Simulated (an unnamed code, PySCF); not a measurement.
# Timings for C2H8OSn: LDA, CCSD(T) and more

C2H8OSn (SMILES [CH3][SnH]([CH3])[OH]) has 12 atoms, and is taken here as neutral and with spin multiplicity 1. A run at the CCSD(T)/def2-TZVPP level (255 basis functions) took 4.9 min in the unnamed code, on 4 threads of an Arm Neoverse V1.

Neighbour distances include: Sn–O 1.98 Å, Sn–C 2.13 to 2.14 Å, Sn–H 1.72 Å, O–H 0.96 Å. Single points, run with the unnamed code. Settings: core potential. Each run used 4 threads of an Arm Neoverse V1.

| Method | Basis | Energy (hartree) | Correlation energy (hartree) | HOMO–LUMO gap (eV) | Dipole (D) | Wall time | Notes |
| --- | --- | --- | --- | --- | --- | --- | --- |
| LDA | def2-TZVPP (255 functions) | −368.96201 | – | 5.46 | – | 1.4 s |  |
| BLYP-D4 | def2-TZVPP (255 functions) | −370.52449 | – | 5.44 | – | 2.3 s |  |
| B97M-V | def2-TZVPP (255 functions) | −370.61184 | – | 6.13 | – | 11 s |  |
| r²SCAN-D4 | def2-TZVPP (255 functions) | −370.62400 | – | 6.29 | 1.68 | 6.0 s | also forces |
| BHLYP-D4 | def2-TZVPP (255 functions) | −370.47658 | – | 9.72 | – | 3.4 s |  |
| HSE06-D4 | def2-TZVPP (255 functions) | −370.44775 | – | 7.04 | – | 3.7 s |  |
| PBE0-D4 | def2-TZVPP (255 functions) | −370.45884 | – | 7.80 | – | 3.4 s |  |
| B2PLYP | def2-TZVPP (255 functions) | −370.29238 | – | – | – | 6.5 s | 7 frozen orbitals |
| MP2 | def2-QZVPP (493 functions) | −369.89193 | −1.19860 | – | – | 26 s | 7 frozen orbitals |
| RPA@PBE | def2-TZVPP (255 functions) | −370.10903 | −1.47849 | – | – | 8.5 s | 7 frozen orbitals |
| CCSD(T) | def2-TZVPP (255 functions) | −369.68706 | −1.00384 | – | – | 4.9 min | 7 frozen orbitals |

At the same numerical settings on the same kind of machine, B2PLYP/def2-TZVPP took about 4.7 times as long as LDA/def2-TZVPP, RPA@PBE/def2-TZVPP about 6.1 times and CCSD(T)/def2-TZVPP about 210 times. No ratio to LDA/def2-TZVPP is drawn for r²SCAN-D4/def2-TZVPP or MP2/def2-QZVPP, since the runs differ in settings.

Neighbour distances include: Sn–O 1.98 Å, Sn–C 2.13 to 2.14 Å, Sn–H 1.72 Å, O–H 0.96 Å. Single points with forces, computed with PySCF 2.14.0. Settings: core potential. Each run used 1 thread of an Intel Xeon at 2.5 GHz (Skylake/Cascade Lake).

| Method | Basis | Energy (hartree) | Correlation energy (hartree) | HOMO–LUMO gap (eV) | Dipole (D) | Notes |
| --- | --- | --- | --- | --- | --- | --- |
| BLYP | def2-TZVP (191 functions) | −370.50275 | – | 5.43 | 1.63 |  |
| PBE0 | def2-SVP (108 functions) | −370.24814 | – | 8.10 | 1.70 |  |
| MP2 | def2-TZVP (191 functions) | −369.59683 | −0.91777 | – | – | 7 frozen orbitals |

The CCSD(T)/def2-TZVPP run was launched with `dft run in.yaml --threads 4 --pin off --events-out ev --progress --plain --max-ram 10444MiB`.

Each time is the wall time of a single run on a host shared with other jobs, which makes it rough. The times of the unnamed code are those of a development build of December 2026. Unless noted, its times include a search for a lower state from other starts. Results belong to these settings; their convergence is not shown here.
